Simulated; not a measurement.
# C3H8Al at 2 levels of theory: results, times and hardware

C3H8Al (SMILES [CH2][AlH][CH2]C) has 12 atoms, and is taken here as neutral and with spin multiplicity 2. A run at the r²SCAN-D4/def2-SVP level (100 basis functions) needed 8.1 s, on 2 threads of an AMD EPYC (Zen 3). Every run below took under ten seconds.

Neighbour distances: Al–C 1.94 to 2.01 Å, C–C 1.54 Å, Al–H 1.55 Å, C–H 1.09 to 1.10 Å. Single points, run with an electronic-structure code. Settings: unrestricted. Each run used 2 threads of an AMD EPYC (Zen 3).
- r²SCAN-D4 (def2-SVP, 100 functions; no search from other starts): 8.1 s; energy −361.22417 hartree
- HF (STO-3G, 32 functions): 1.1 s; energy −355.85890 hartree

No ratio is drawn from the two times, since the runs differ in settings.

The r²SCAN-D4/def2-SVP run was launched with `dft run input.yaml --threads 2 --pin off --max-ram 4350MiB --events-out events.jsonl --progress --plain --runs-dir runs`.

Each time is the wall time of a single run on a host shared with other jobs, which makes it rough. The times of the program are those of a development build of December 2026. Unless noted, its times include a search for a lower state from other starts. Results belong to these settings; their convergence is not shown here.
